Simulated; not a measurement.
# Ba8CaHf7O24 at 2 levels of theory: results, times and hardware

The system is a supercell of composition Ba8CaHf7O24. A run at the HSE06 level (40 atoms, 1×1×1 shifted k mesh) needed 40 s, on one NVIDIA GB200 GPU and 8 threads of an Arm Neoverse V2. Every run below took under five minutes.

Cell: 40 atoms, edges of 8.315 Å, angles of 90°, 14.37 Å³ per atom. Single point with forces, populations and analysis of states, run with an electronic-structure code. Settings: plane waves to 420 eV with PAW; a 1×1×1 shifted k mesh; spin-polarised; symmetry off. HSE06 took 40 s on one NVIDIA GB200 GPU and 8 threads of an Arm Neoverse V2. Result: gap 0.65 eV, largest force 0.627 eV/Å, net moment 2.00 μB.

At one k point in this cell, the results of HSE06 may be off. The forces show that the atoms are well away from equilibrium.

Starting cell: 40 atoms, edges of 8.315 Å, angles of 90°, 14.37 Å³ per atom. Its atoms' positions may differ from those above. Relaxation of the atoms, computed with an electronic-structure code. Further output: populations. Settings: plane waves to 420 eV with PAW; a 1×1×1 shifted k mesh; no spin polarisation; symmetry off. PBEsol took 87 s on 7 threads of an Arm Neoverse V2. Result: no gap.

The HSE06 run was launched with `dft run in.yaml --threads 8 --pin off --max-ram 118750MiB --runs-dir r --events-out ev --progress --plain --backend cuda --devices 0, --max-vram 170GiB`.

Times are wall-clock times, each measured once on a host shared with other jobs, which makes it rough. Other jobs may have used the GPU too. The times of the program are those of a development build of December 2026. With spin, its times can include a search for a lower state. Gaps lie between the cell's highest filled and lowest empty level on the k mesh. The 1×1×1 mesh is coarse, and a denser one would cost more. Results belong to these settings; their convergence is not shown here.
